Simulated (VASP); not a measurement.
# What PBE and HSE06 cost for NaGa3

The system is a crystal of composition NaGa3. A run at the HSE06 level (4 atoms, 2×2×2 k mesh) took 6.8 min in VASP, with 1 MPI rank on an Intel Xeon Platinum 8259CL (Cascade Lake).

Starting cell: 4 atoms, space group Pm-3m, edges of 4.275 Å, angles of 90°, 19.54 Å³ per atom. Relaxations of cell and atoms, run with VASP 6.6.1. Settings: a 10×10×10 k mesh; no spin polarisation.

| Method | Basis | Relaxed volume (Å³/atom) | Gap (eV) | Wall time | Hardware |
| --- | --- | --- | --- | --- | --- |
| LDA | PAW (Ga_d, Na_pv), 500 eV | 17.70 | none | 3.5 min | 1 MPI rank, Intel Xeon Platinum 8481C (Sapphire Rapids) |
| r²SCAN | PAW (Ga_d, Na_pv), 600 eV | 18.48 | none | 37 min | 1 MPI rank, AMD EPYC (Zen 3) |

No ratio is drawn from the two times, since the runs differ in hardware and settings. The time of r²SCAN includes a first step with PBE, which took 2.0 min. A busy host probably lengthened the run of LDA.

Another cell: 4 atoms, space group Pm-3m, edges of 4.502 Å, angles of 90°, 22.81 Å³ per atom. Single points, run with VASP 6.6.1. Settings: plane waves to 520 eV with PAW (Ga_d, Na_pv); no spin polarisation.

| Method | k mesh | Gap (eV) | Pressure (GPa) | Wall time | Hardware |
| --- | --- | --- | --- | --- | --- |
| PBE | 8×8×8 | none | −3.5 | 60 s | 1 MPI rank, AMD EPYC 9R14 (Zen 4) |
| HSE06 | 2×2×2 | none | −3.7 | 6.8 min | 1 MPI rank, Intel Xeon Platinum 8259CL (Cascade Lake) |

No cost ratio is given, since the runs differ in hardware and settings. The time of HSE06 includes a first step with PBE, which took 11 s.

Each step of the HSE06 run was launched with `mpirun -np 1 vasp_std > vasp.out`.

Each time is the wall time of a single run on a host shared with other jobs, which makes it rough. The 2×2×2 mesh is coarse, and a denser one would cost more. Results belong to these settings; their convergence is not shown here.
